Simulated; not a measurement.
# The cost of calculations on C2H6Ni

C2H6Ni has 9 atoms, and is taken here with a charge of −1 and with spin multiplicity 2. A run at the PBE0-D4/def2-TZVPD level (176 basis functions) needed 12 s, on 2 threads of an Intel Xeon Platinum 8488C (Sapphire Rapids), building on an earlier run. Every run below took under a minute.

Neighbour distances: Ni–C 1.93 Å, C–H 1.09 to 1.10 Å. Single points, computed with an electronic-structure code. Settings: def2-TZVPD (176 functions); unrestricted; no search from other starts; started from an earlier run. Hardware for each run: 2 threads of an Intel Xeon Platinum 8488C (Sapphire Rapids).

| Method | Energy (hartree) | Wall time |
| --- | --- | --- |
| PBE-D4 | −1587.84612 | 3.5 s |
| r²SCAN-D4 | −1588.11939 | 6.0 s |
| PBE0-D4 | −1587.83677 | 12 s |

No ratio to PBE-D4 is drawn for r²SCAN-D4 or PBE0-D4, because of a start from an earlier run. The highest filled level lies above zero in at least one run, where the extra charge is then held only by the finite basis.

The PBE0-D4 run was launched with `dft run in.yaml --threads 2 --pin off --events-out ev --progress --plain --max-ram 4352MiB`.

Times are wall-clock times, each measured once on a host shared with other jobs, which makes it rough. The times of the program are those of a development build of December 2026. The results hold for the settings shown, and need not be converged.
